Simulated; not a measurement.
# CH7AsB: results and run times by method

CH7AsB (SMILES CB[AsH3+]) has 10 atoms, and is taken here with a charge of +1 and with spin multiplicity 3, which need not be its ground state. A run at the PBE0/def2-TZVPD level (191 basis functions) needed 11 s, on 2 threads of an Arm Neoverse V1. Every run below took under a minute.

Neighbour distances include: B–As 2.10 Å, B–C 1.52 Å, As–H 1.51 Å, C–H 1.10 to 1.13 Å. Single point, run with an electronic-structure code. Settings: def2-TZVPD (191 functions); unrestricted. PBE0 took 11 s on 2 threads of an Arm Neoverse V1. Result: energy −2302.22987 hartree.

Another geometry was used too. Neighbour distances include: B–As 2.04 Å, B–C 1.53 Å, As–H 1.47 to 1.48 Å, C–H 1.09 to 1.10 Å. Single point, computed with an electronic-structure code. Settings: def2-SVP (95 functions); unrestricted; no search from other starts. r²SCAN-D4 took 4.2 s on 2 threads of an Arm Neoverse V1. Result: energy −2302.19167 hartree.

The PBE0/def2-TZVPD run was launched with `dft run input.yaml --threads 2 --pin off --max-ram 4350MiB --events-out events.jsonl --progress --plain --runs-dir runs`.

Times are wall-clock times, each measured once on a shared host, where other jobs can slow it. The times of the program are those of a development build of December 2026. Unless noted, its times include a search for a lower state from other starts. Results belong to these settings; their convergence is not shown here.
